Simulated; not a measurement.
# What PBE and CCSD(T) cost for CH4BO

CH4BO has 7 atoms, and is taken here with a charge of +1 and with spin multiplicity 1. A run at the CCSD(T)/def2-TZVPP level (149 basis functions) took 14 s, on 2 threads of an Intel Xeon.

Neighbour distances include: B–O 1.25 Å, B–C 1.47 Å, O–H 0.99 Å, C–H 1.09 Å. No bond of normal length joins CH2BO and H2, which come within 1.62 Å. Single points, computed with an electronic-structure code. Settings: def2-TZVPP (149 functions). Each one ran with 2 threads of an Intel Xeon.
- PBE-D4: 2.0 s; energy −140.00451 hartree
- r²SCAN-D4: 2.5 s; energy −140.09906 hartree
- B3LYP-D4: 1.7 s; energy −140.20194 hartree
- PBE0-D4: 1.6 s; energy −140.01106 hartree, HOMO–LUMO gap 2.55 eV
- ωB97M-V: 9.5 s; energy −140.12664 hartree
- CCSD(T) (3 frozen orbitals): 14 s; energy −139.90067 hartree, correlation energy −0.51406 hartree

On like hardware and at like settings, r²SCAN-D4 took about 1.3 times as long as PBE-D4, ωB97M-V about 4.7 times and CCSD(T) about 6.7 times.

The CCSD(T) run was launched with `dft run in.yaml --threads 2 --pin off --events-out ev --progress --plain --max-ram 4352MiB`.

Times are wall-clock times, each measured once on a host shared with other jobs, which makes it rough. The program was a development build of December 2026, and later builds may differ in speed. Unless noted, its times include a search for a lower state from other starts. The results hold for the settings shown, and need not be converged.
